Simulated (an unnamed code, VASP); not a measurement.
# ZnGa14O24: results and run times by method

The system is a supercell of composition ZnGa14O24 with a charge of −4 per cell. A run at the HSE06 level (39 atoms, 1×1×1 shifted k mesh) finished in 56 s in the unnamed code, on 8 threads of an Arm Neoverse V1.

Cell: 39 atoms, edges of 5.399, 10.798 and 10.798 Å, angles of 55.9°, 10.32 Å³ per atom. Single points with forces, run with the unnamed code. Settings: no spin polarisation. Hardware for each run: 8 threads of an Arm Neoverse V1.

| Method | Basis | k mesh | Gap (eV) | Largest force (eV/Å) | Wall time |
| --- | --- | --- | --- | --- | --- |
| LDA | PAW (an earlier set), 420 eV | 1×1×1 shifted | 2.72 | 0.543 | 5.8 s |
| PBE | PAW (an earlier set), 420 eV | 2×2×2 shifted | 2.78 | 0.023 | 16 s |
| r²SCAN | PAW (an earlier set), 500 eV | 1×1×1 shifted | 3.35 | 0.424 | 10 s |
| HSE06 | PAW (an earlier set), 420 eV | 1×1×1 shifted | 4.63 | 0.599 | 56 s |

With matching settings and hardware, HSE06 took about 9.6 times as long as LDA. No ratio to LDA is drawn for r²SCAN, since the runs differ in settings. From LDA to HSE06 the gap goes from 2.72 to 4.63 eV. At one k point in this cell, the results of HSE06 may be off.

Cell: 39 atoms, edges of 5.399, 10.798 and 10.798 Å, angles of 55.9°, 10.32 Å³ per atom. Its atoms' positions may differ from those above. Single points with forces and stress, computed with VASP 6.6.1. Settings: plane waves to 520 eV with PAW (Ga_d, O, Zn); a 1×1×1 k mesh; no spin polarisation.

| Method | Largest force (eV/Å) | Hardware | Notes |
| --- | --- | --- | --- |
| PBE | 0.119 | 1 MPI rank, AMD EPYC (Zen 5) |  |
| PBE0 | 0.637 | 1 × NVIDIA H100 + 1 MPI rank, AMD EPYC 7R13 (Zen 3) | PRECFOCK = Fast |

The HSE06 run was launched with `dft run input.yaml --threads 8 --pin off --max-ram 18841MiB --backend cpu --events-out ev --progress --plain --runs-dir out`.

Times are wall-clock times, each measured once on a host shared with other jobs, which makes it rough. The times of the unnamed code are those of a development build of December 2026. Gaps lie between the cell's highest filled and lowest empty level on the k mesh. The 1×1×1 and 2×2×2 meshes are coarse, and a denser one would cost more. The results hold for the settings shown, and need not be converged.
